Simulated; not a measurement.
C2H6BGaO: results and run times by method

C2H6BGaO has 11 atoms, and is taken here as neutral and with spin multiplicity 3, which need not be its ground state. A run at the B2GP-PLYP/STO-3G level (44 basis functions) finished in 14 s, on 4 threads of an Intel Xeon Platinum 8581C (Emerald Rapids). Every run below took under a minute.

Neighbour distances include: Ga–C 2.01 Å, Ga–B 2.06 Å, C–O 1.34 to 1.45 Å, B–C 1.50 Å. Single points with forces, computed with an electronic-structure code. Settings: unrestricted. Hardware for each run: 4 threads of an Intel Xeon Platinum 8581C (Emerald Rapids).

Method     Basis                   Energy (hartree)  Dipole (D)  Wall time  Notes
B97M-V     6-31G* (100 functions)  −2103.89094       2.17        3.0 s
B2GP-PLYP  STO-3G (44 functions)   −2078.98801       –           14 s       13 frozen orbitals; density fitting

No cost ratio is given, since the runs differ in settings.

The B2GP-PLYP/STO-3G run was launched with:
    dft run in.yaml --threads 4 --pin off --events-out ev --progress --plain --max-ram 10444MiB

Times are wall-clock times, each measured once on a shared host, where other jobs can slow it. The program was a development build of December 2026, and later builds may differ in speed. Unless noted, its times include a search for a lower state from other starts. Results belong to these settings; their convergence is not shown here.
